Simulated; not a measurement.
# The cost of calculations on As2S2

As2S2 has 4 atoms, and is taken here as neutral and with spin multiplicity 3, which need not be its ground state. A run at the MP2/def2-TZVP level (170 basis functions) took 7.0 s, on 4 threads of an Arm Neoverse N1, building on an earlier run. Every run below took under a minute.

Neighbour distances: As–S 2.28 Å. Single points, run with an electronic-structure code. Settings: unrestricted; no search from other starts. Each one ran with 4 threads of an Arm Neoverse N1.

| Method | Basis | Energy (hartree) | Correlation energy (hartree) | Wall time | Notes |
| --- | --- | --- | --- | --- | --- |
| PBE-D4 | def2-TZVP (170 functions) | −5267.21231 | – | 4.6 s | started from an earlier run |
| B97M-V | def2-TZVP (170 functions) | −5267.16604 | – | 18 s | started from an earlier run |
| r²SCAN-D4 | def2-TZVP (170 functions) | −5268.13446 | – | 13 s | started from an earlier run |
| HF | STO-3G (54 functions) | −5204.97464 | – | 0.60 s |  |
| PBE0-D4 | def2-TZVP (170 functions) | −5267.39170 | – | 9.0 s | started from an earlier run |
| ωB97M-V | def2-TZVP (170 functions) | −5267.91234 | – | 26 s | started from an earlier run |
| MP2 | def2-TZVP (170 functions) | −5264.34436 | −0.81009 | 7.0 s | 28 frozen orbitals; started from an earlier run |

No ratio to PBE-D4/def2-TZVP is drawn for the higher levels, because of a start from an earlier run.

The MP2/def2-TZVP run was launched with `dft run in.yaml --threads 4 --pin off --events-out ev --progress --plain --max-ram 4787MiB`.

Each time is the wall time of a single run on a shared host, where other jobs can slow it. The program was a development build of December 2026, and later builds may differ in speed. The results hold for the settings shown, and need not be converged.
